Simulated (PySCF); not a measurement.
# C5H11FOSi2 at 2 levels of theory: results, times and hardware

C5H11FOSi2 (SMILES C=CC(=CF)C[SiH2]O[SiH3]) has 20 atoms, and is taken here as neutral and with spin multiplicity 1. A run at the PBE0/def2-SVP level (189 basis functions) took 16 s in PySCF, on 1 thread of an Arm Neoverse V1.

Neighbour distances include: Si–O 1.61 to 1.62 Å, Si–C 1.92 Å, C–F 1.35 Å, C–C 1.33 to 1.49 Å. NMR calculation, run with PySCF 2.14.0 (with in-house routines). Settings: 6-31G* (156 functions); density fitting. ωB97X-D took 35 s on 1 thread of an Arm Neoverse V1. Result: mean C shielding 93.8 ppm, mean H shielding 27.58 ppm, HOMO–LUMO gap 9.42 eV.

The geometry is the same as above. Single point, run with PySCF 2.14.0 (with in-house routines). Settings: def2-SVP (189 functions); density fitting. PBE0 took 16 s on 1 thread of an Arm Neoverse V1. Result: energy −950.10613 hartree, HOMO–LUMO gap 5.86 eV, dipole 1.20 D.

Each time is the wall time of a single run on a shared host, where other jobs can slow it. The results hold for the settings shown, and need not be converged.
